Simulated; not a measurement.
# Timings for MgHfPt2: PBE and r²SCAN

The system is a crystal of composition MgHfPt2. A relaxation of cell and atoms at the r²SCAN level (4 atoms, 12×12×12 k mesh) needed 2.5 min, on 1 thread of an Arm Neoverse V1. Every run below took under five minutes.

Starting cell: 4 atoms, space group Fm-3m, edges of 4.619 Å, angles of 60°, 17.42 Å³ per atom. Relaxations of cell and atoms, computed with an electronic-structure code. Settings: a 12×12×12 k mesh; no spin polarisation. Hardware for each run: 1 thread of an Arm Neoverse V1.

| Method | Basis | Relaxed volume (Å³/atom) | Gap (eV) | Wall time |
| --- | --- | --- | --- | --- |
| PBE | PAW, 420 eV | 17.38 | none | 53 s |
| r²SCAN | PAW, 500 eV | 17.00 | none | 2.5 min |

No cost ratio is given, since the runs differ in settings.

The r²SCAN run was launched with `dft run input.yaml --threads 1 --pin off --max-ram 2560MiB --backend cpu --events-out ev --progress --plain --runs-dir out`.

Times are wall-clock times, each measured once on a host shared with other jobs, which makes it rough. The program was a development build of December 2026, and later builds may differ in speed. The results hold for the settings shown, and need not be converged.
